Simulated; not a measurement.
# C2H7ClOSi: results and run times by method

C2H7ClOSi (SMILES C[Si](C)(O)Cl) has 12 atoms, and is taken here as neutral and with spin multiplicity 1. A run at the CCSD(T)/def2-TZVPP level (275 basis functions) took 3.0 min, on 4 threads of an Arm Neoverse V2. Every run below took under five minutes.

Neighbour distances include: Si–Cl 2.08 Å, Si–O 1.64 Å, Si–C 1.85 to 1.86 Å, O–H 0.96 Å. Single points, computed with an electronic-structure code. Hardware for each run: 4 threads of an Arm Neoverse V2.

| Method | Basis | Energy (hartree) | Correlation energy (hartree) | HOMO–LUMO gap (eV) | Dipole (D) | Wall time | Notes |
| --- | --- | --- | --- | --- | --- | --- | --- |
| LDA | def2-TZVPP (275 functions) | −901.61813 | – | 6.85 | – | 1.3 s |  |
| BLYP-D4 | def2-TZVPP (275 functions) | −905.51947 | – | 6.74 | – | 2.0 s |  |
| B97M-V | def2-TZVPP (275 functions) | −905.36236 | – | 7.53 | – | 9.5 s |  |
| r²SCAN-D4 | def2-TZVPP (275 functions) | −905.43426 | – | 7.90 | 1.62 | 5.5 s | also forces |
| HSE06-D4 | def2-TZVPP (275 functions) | −905.10449 | – | 8.33 | – | 3.7 s |  |
| PBE0-D4 | def2-TZVPP (275 functions) | −905.12792 | – | 9.10 | – | 3.4 s |  |
| r²SCAN0-D4 | def2-TZVPP (275 functions) | −905.41196 | – | 9.78 | – | 6.0 s |  |
| PBE-QIDH | def2-TZVPP (275 functions) | −904.93602 | – | – | – | 6.0 s | 13 frozen orbitals |
| MP2 | def2-QZVPP (521 functions) | −904.34890 | −0.97880 | – | – | 20 s | 13 frozen orbitals |
| RPA@PBE | def2-TZVPP (275 functions) | −904.77807 | −1.49337 | – | – | 5.5 s | 13 frozen orbitals |
| CCSD(T) | def2-TZVPP (275 functions) | −904.33540 | −0.99476 | – | – | 3.0 min | 13 frozen orbitals |

At the same numerical settings on the same kind of machine, PBE-QIDH/def2-TZVPP took about 4.6 times as long as LDA/def2-TZVPP, RPA@PBE/def2-TZVPP about 4.2 times and CCSD(T)/def2-TZVPP about 140 times. No ratio to LDA/def2-TZVPP is drawn for r²SCAN-D4/def2-TZVPP or MP2/def2-QZVPP, since the runs differ in settings.

The CCSD(T)/def2-TZVPP run was launched with `dft run in.yaml --threads 4 --pin off --events-out ev --progress --plain --max-ram 10444MiB`.

Each time is the wall time of a single run on a shared host, where other jobs can slow it. The program was a development build of December 2026, and later builds may differ in speed. Unless noted, its times include a search for a lower state from other starts. Results belong to these settings; their convergence is not shown here.
